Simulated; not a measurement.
# What r²SCAN and CCSD(T) cost for C3H6N2SSi

C3H6N2SSi (SMILES [SiH3]n1cc(S)cn1) has 13 atoms, and is taken here as neutral and with spin multiplicity 1. A run at the CCSD(T)/def2-SVP level (136 basis functions) needed 11 s, on 2 threads of an Intel Xeon 6975P-C (Granite Rapids). Every run below took under a minute.

Neighbour distances include: C–S 1.76 Å, Si–N 1.78 Å, N–N 1.35 Å, C–N 1.33 to 1.37 Å. Single points, run with an electronic-structure code. Each run used 2 threads of an Intel Xeon 6975P-C (Granite Rapids).

| Method | Basis | Energy (hartree) | Correlation energy (hartree) | Wall time | Notes |
| --- | --- | --- | --- | --- | --- |
| MP2 | def2-TZVPP (323 functions) | −913.72408 | −1.18118 | 11 s | 15 frozen orbitals |
| CCSD(T) | def2-SVP (136 functions) | −913.08959 | −1.04379 | 11 s | 15 frozen orbitals |

No ratio is drawn from the two times, since the runs differ in settings.

Another geometry was used too. Neighbour distances include: C–S 1.76 Å, Si–N 1.76 Å, N–N 1.34 Å, C–N 1.31 to 1.36 Å. Single point, run with an electronic-structure code. Settings: def2-SVP (136 functions); no search from other starts. r²SCAN-D4 took 2.0 s on 4 threads of an Arm Neoverse V2. Result: energy −914.53632 hartree.

The CCSD(T)/def2-SVP run was launched with `dft run input.yaml --threads 2 --pin off --max-ram 5220MiB --events-out events.jsonl --progress --plain --runs-dir runs`.

Times are wall-clock times, each measured once on a shared host, where other jobs can slow it. The program was a development build of December 2026, and later builds may differ in speed. Unless noted, its times include a search for a lower state from other starts. The results hold for the settings shown, and need not be converged.
